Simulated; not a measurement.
# How long does CCSD(T) take for MnS?

MnS has 2 atoms, and is taken here with a charge of +1 and with spin multiplicity 7, which need not be its ground state. A run at the CCSD(T)/def2-QZVPP level (170 basis functions) finished in 22 s, on one NVIDIA H100 GPU and 1 thread of an AMD EPYC 7R13 (Zen 3).

Neighbour distances: Mn–S 2.06 Å. Single points, run with an electronic-structure code. Settings: unrestricted.

| Method | Basis | Energy (hartree) | Correlation energy (hartree) | Wall time | Hardware | Notes |
| --- | --- | --- | --- | --- | --- | --- |
| PBE | def2-SVP (49 functions) | −1548.18387 | – | 3.0 s | 1 thread, Intel Xeon Platinum 8581C (Emerald Rapids) |  |
| r²SCAN | def2-SVP (49 functions) | −1548.55676 | – | 3.2 s | 1 thread, Intel Xeon Platinum 8581C (Emerald Rapids) | also forces |
| HF | def2-SVP (49 functions) | −1546.83026 | – | 2.0 s | 1 thread, Intel Xeon Platinum 8581C (Emerald Rapids) |  |
| B3LYP | def2-SVP (49 functions) | −1548.63518 | – | 1.5 s | 1 thread, Intel Xeon Platinum 8581C (Emerald Rapids) |  |
| HSE06 | def2-SVP (49 functions) | −1548.23333 | – | 2.0 s | 1 thread, Intel Xeon Platinum 8581C (Emerald Rapids) |  |
| ωB97M-V | def2-SVP (49 functions) | −1548.50490 | – | 6.0 s | 1 thread, Intel Xeon Platinum 8581C (Emerald Rapids) | also forces |
| PBE-QIDH | def2-SVP (49 functions) | −1547.89533 | – | 3.8 s | 1 thread, Intel Xeon Platinum 8581C (Emerald Rapids) | 14 frozen orbitals |
| MP2 | cc-pVDZ (61 functions) | −1547.50863 | −0.37503 | 1.0 s | 1 thread, Intel Xeon Platinum 8581C (Emerald Rapids) | 10 frozen orbitals; no search from other starts |
| RPA@PBE | def2-SVP (49 functions) | −1547.12704 | −0.36378 | 4.1 s | 1 thread, Intel Xeon Platinum 8581C (Emerald Rapids) | 14 frozen orbitals |
| CCSD(T) | def2-SVP (49 functions) | −1547.03110 | −0.20085 | 7.5 s | 1 thread, Intel Xeon Platinum 8581C (Emerald Rapids) | 14 frozen orbitals; also forces |
| CCSD(T) | def2-QZVPP (170 functions) | −1547.46940 | −0.31308 | 22 s | 1 × NVIDIA H100 + 1 thread, AMD EPYC 7R13 (Zen 3) | 14 frozen orbitals |
| CCSDT(Q) | def2-SVP (49 functions) | −1547.03285 | −0.20259 | 19 s | 1 thread, Intel Xeon Platinum 8581C (Emerald Rapids) | 14 frozen orbitals |

No ratio to PBE/def2-SVP is drawn for the higher levels, because of different hardware or settings or searches for a lower state. CCSDT(Q)/def2-SVP lies 1.75 millihartree below CCSD(T)/def2-SVP.

The CCSD(T)/def2-QZVPP run was launched with `dft run in.yaml --threads 1 --pin off --events-out ev --progress --plain --max-ram 16896MiB --backend cuda --devices 0, --max-vram 18GiB`.

Times are wall-clock times, each measured once on a host shared with other jobs, which makes it rough. Other jobs may have used the GPU too. The program was a development build of December 2026, and later builds may differ in speed. Unless noted, its times include a search for a lower state from other starts. Results belong to these settings; their convergence is not shown here.
